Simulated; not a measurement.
How long does CCSD(T) take for SiNH7ClF?

SiNH7ClF has 11 atoms, and is taken here as neutral and with spin multiplicity 1. A run at the CCSD(T)/def2-TZVPP level (244 basis functions) finished in 1.8 min, on 4 threads of an Arm Neoverse V2. Every run below took under five minutes.

Neighbour distances include: Si–N 1.76 Å, Cl–H 1.31 Å, Si–H 1.48 to 1.49 Å, F–H 0.99 Å. No bond of normal length joins SiNH5, HCl and HF, which come within 1.56 Å. The geometry need not be a minimum. Single points, computed with an electronic-structure code. Each one ran with 4 threads of an Arm Neoverse V2.

Method     Basis                       Energy (hartree)  Correlation energy (hartree)  HOMO–LUMO gap (eV)  Wall time  Notes
LDA        def2-TZVPP (244 functions)  −904.84313        –                             –                   0.90 s
PBE-D4     def2-TZVPP (244 functions)  −908.13077        –                             –                   1.4 s
B97M-V     def2-TZVPP (244 functions)  −908.39228        –                             –                   6.0 s
r²SCAN-D4  def2-TZVPP (244 functions)  −908.50545        –                             –                   2.8 s
HF         STO-3G (35 functions)       −895.98883        –                             –                   0.10 s
B3LYP-D4   def2-TZVPP (244 functions)  −908.69644        –                             –                   1.8 s
PBE0-D4    def2-TZVPP (244 functions)  −908.20294        –                             8.57                2.0 s
ωB97M-V    def2-TZVPP (244 functions)  −908.52386        –                             –                   5.5 s
PBE-QIDH   def2-TZVPP (244 functions)  −908.01505        –                             –                   3.5 s      12 frozen orbitals
MP2        def2-QZVPP (464 functions)  −907.47019        −0.91449                      –                   16 s       12 frozen orbitals
RPA@PBE    def2-TZVPP (244 functions)  −907.86528        −1.39233                      –                   3.4 s      12 frozen orbitals
CCSD(T)    def2-TZVPP (244 functions)  −907.44768        −0.92140                      –                   1.8 min    12 frozen orbitals

On like hardware and at like settings, PBE-QIDH/def2-TZVPP took about 2.5 times as long as PBE-D4/def2-TZVPP, RPA@PBE/def2-TZVPP about 2.4 times and CCSD(T)/def2-TZVPP about 75 times. No ratio to PBE-D4/def2-TZVPP is drawn for MP2/def2-QZVPP, since the runs differ in settings.

The CCSD(T)/def2-TZVPP run was launched with:
    dft run in.yaml --threads 4 --pin off --events-out ev --progress --plain --max-ram 9574MiB

Times are wall-clock times, each measured once on a host shared with other jobs, which makes it rough. The program was a development build of December 2026, and later builds may differ in speed. Unless noted, its times include a search for a lower state from other starts. Results belong to these settings; their convergence is not shown here.
